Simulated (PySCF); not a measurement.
# The cost of calculations on C4H5NO

C4H5NO (SMILES O=C=NC1CC1) has 11 atoms, and is taken here as neutral and with spin multiplicity 1. An NMR calculation at the PBE0/pcSseg-2 level (286 basis functions) finished in 68 s in PySCF, on 1 thread of an Arm Neoverse N1. Every run below took under five minutes.

Neighbour distances: C–O 1.17 Å, C–N 1.19 to 1.41 Å, C–C 1.50 Å, C–H 1.08 Å. NMR calculations, computed with PySCF 2.14.0 (with in-house routines). Settings: pcSseg-2 (286 functions); density fitting. Each one ran with 1 thread of an Arm Neoverse N1.

| Method | Mean C shielding (ppm) | Mean H shielding (ppm) | HOMO–LUMO gap (eV) | Wall time | Notes |
| --- | --- | --- | --- | --- | --- |
| KT3 | 142.2 | 30.69 | 5.65 | 74 s |  |
| B97-2 | 142.2 | 30.71 | 7.55 | 55 s |  |
| PBE0 | 142.3 | 30.60 | 7.82 | 68 s | also field gradients and fields on a grid |
| ωB97X-D | 141.8 | 30.71 | 11.43 | 71 s |  |

With matching settings and hardware, ωB97X-D took about as long as KT3. No ratio to KT3 is drawn for PBE0, since the runs differ in settings.

Times are wall-clock times, each measured once on a shared host, where other jobs can slow it. The results hold for the settings shown, and need not be converged.
